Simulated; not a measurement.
# Timings for NaMgSiH2F: PBE, CCSD(T) and more

NaMgSiH2F has 6 atoms, and is taken here as neutral and with spin multiplicity 1. A run at the CCSD(T)/def2-TZVPP level (165 basis functions) took 69 s, on 2 threads of an Arm Neoverse V2.

Neighbour distances include: Mg–Si 2.58 Å, Na–Si 2.86 Å, Na–Mg 3.00 Å, Mg–F 1.85 Å. Single points, run with an electronic-structure code. Settings: def2-TZVPP (165 functions). Each run used 2 threads of an Arm Neoverse V2.

| Method | Energy (hartree) | Correlation energy (hartree) | HOMO–LUMO gap (eV) | Wall time | Notes |
| --- | --- | --- | --- | --- | --- |
| PBE-D4 | −752.55261 | – | – | 2.0 s |  |
| r²SCAN-D4 | −752.90862 | – | – | 4.9 s |  |
| B3LYP-D4 | −753.09829 | – | – | 2.9 s |  |
| PBE0-D4 | −752.60903 | – | 3.01 | 3.1 s |  |
| ωB97M-V | −752.95218 | – | – | 12 s |  |
| CCSD(T) | −751.92341 | −0.81576 | – | 69 s | 8 frozen orbitals |

On like hardware and at like settings, r²SCAN-D4 took about 2.5 times as long as PBE-D4, ωB97M-V about 5.7 times and CCSD(T) about 34 times.

The CCSD(T) run was launched with `dft run in.yaml --threads 2 --pin off --events-out ev --progress --plain --max-ram 4352MiB`.

Times are wall-clock times, each measured once on a shared host, where other jobs can slow it. The times of the program are those of a development build of December 2026. Unless noted, its times include a search for a lower state from other starts. Results belong to these settings; their convergence is not shown here.
